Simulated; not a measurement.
# The cost of calculations on AlN2

AlN2 has 3 atoms, and is taken here with a charge of +1 and with spin multiplicity 1. A run at the CCSDT(Q)/cc-pVTZ level (94 basis functions) finished in 8.0 s, on one NVIDIA H100 GPU and 2 threads of an AMD EPYC 7R13 (Zen 3). Every run below took under a minute.

Neighbour distances: Al–N 1.98 Å, N–N 1.13 Å. Single points, run with an electronic-structure code.

| Method | Basis | Energy (hartree) | Correlation energy (hartree) | HOMO–LUMO gap (eV) | Wall time | Hardware | Notes |
| --- | --- | --- | --- | --- | --- | --- | --- |
| PBE | cc-pVDZ (46 functions) | −351.40145 | – | 2.28 | 1.5 s | 1 thread, Arm Neoverse V1 |  |
| B97M-V | cc-pVDZ (46 functions) | −351.58214 | – | – | 5.5 s | 1 thread, Arm Neoverse V1 |  |
| r²SCAN | cc-pVDZ (46 functions) | −351.56009 | – | – | 3.2 s | 1 thread, Arm Neoverse V1 |  |
| HF | cc-pVDZ (46 functions) | −350.58532 | – | – | 0.69 s | 1 thread, Arm Neoverse V1 | unrestricted |
| B3LYP | cc-pVDZ (46 functions) | −351.67641 | – | – | 1.6 s | 1 thread, Arm Neoverse V1 |  |
| PBE0 | cc-pVDZ (46 functions) | −351.41569 | – | 4.36 | 1.5 s | 1 thread, Arm Neoverse V1 |  |
| ωB97M-V | cc-pVDZ (46 functions) | −351.63242 | – | 8.83 | 6.5 s | 1 thread, Arm Neoverse V1 |  |
| PBE-QIDH | cc-pVDZ (46 functions) | −351.28705 | – | – | 2.2 s | 1 thread, Arm Neoverse V1 | 7 frozen orbitals |
| MP2 | def2-mTZVP (60 functions) | −350.97652 | −0.36692 | – | 0.63 s | 1 thread, Arm Neoverse V1 | 7 frozen orbitals; also forces |
| RPA@PBE | cc-pVDZ (46 functions) | −351.10319 | −0.53726 | – | 2.3 s | 1 thread, Arm Neoverse V1 | 7 frozen orbitals |
| CCSD(T) | cc-pVDZ (46 functions) | −350.96390 | −0.37858 | – | 0.48 s | 1 thread, Arm Neoverse V1 | 7 frozen orbitals |
| CCSD(T) | def2-QZVPP (184 functions) | −351.10254 | −0.47043 | – | 14 s | 1 thread, Arm Neoverse V1 | 7 frozen orbitals |
| BCCD(T) | cc-pVDZ (46 functions) | −350.96392 | −0.37861 | – | 0.60 s | 1 thread, Arm Neoverse V1 | 7 frozen orbitals |
| CCSDT | cc-pVDZ (46 functions) | −350.96397 | −0.37866 | – | 6.5 s | 1 thread, Arm Neoverse V1 | 7 frozen orbitals |
| CCSDT(Q) | cc-pVDZ (46 functions) | −350.96612 | −0.38080 | – | 7.0 s | 1 thread, Arm Neoverse V1 | 7 frozen orbitals |
| CCSDT(Q) | cc-pVTZ (94 functions) | −351.07149 | −0.45021 | – | 8.0 s | 1 × NVIDIA H100 + 2 threads, AMD EPYC 7R13 (Zen 3) | 7 frozen orbitals |
| full CI | STO-3G (19 functions) | −346.57078 | – | – | 2.2 s | 1 thread, Arm Neoverse V1 | 7 frozen orbitals |

At the same numerical settings on the same kind of machine, PBE-QIDH/cc-pVDZ took about 1.5 times as long as PBE/cc-pVDZ, RPA@PBE/cc-pVDZ about 1.5 times and CCSDT(Q)/cc-pVDZ about 4.7 times. No ratio to PBE/cc-pVDZ is drawn for some of the others, because of different hardware or settings or a very short run. CCSDT(Q)/cc-pVDZ lies 2.22 millihartree below CCSD(T)/cc-pVDZ.

The CCSDT(Q)/cc-pVTZ run was launched with `dft run in.yaml --threads 2 --pin off --events-out ev --progress --plain --max-ram 24576MiB --backend cuda --devices 0, --max-vram 18GiB`.

Times are wall-clock times, each measured once on a host shared with other jobs, which makes it rough. Other jobs may have used the GPU too. The program was a development build of December 2026, and later builds may differ in speed. Unless noted, its times include a search for a lower state from other starts. Results belong to these settings; their convergence is not shown here.
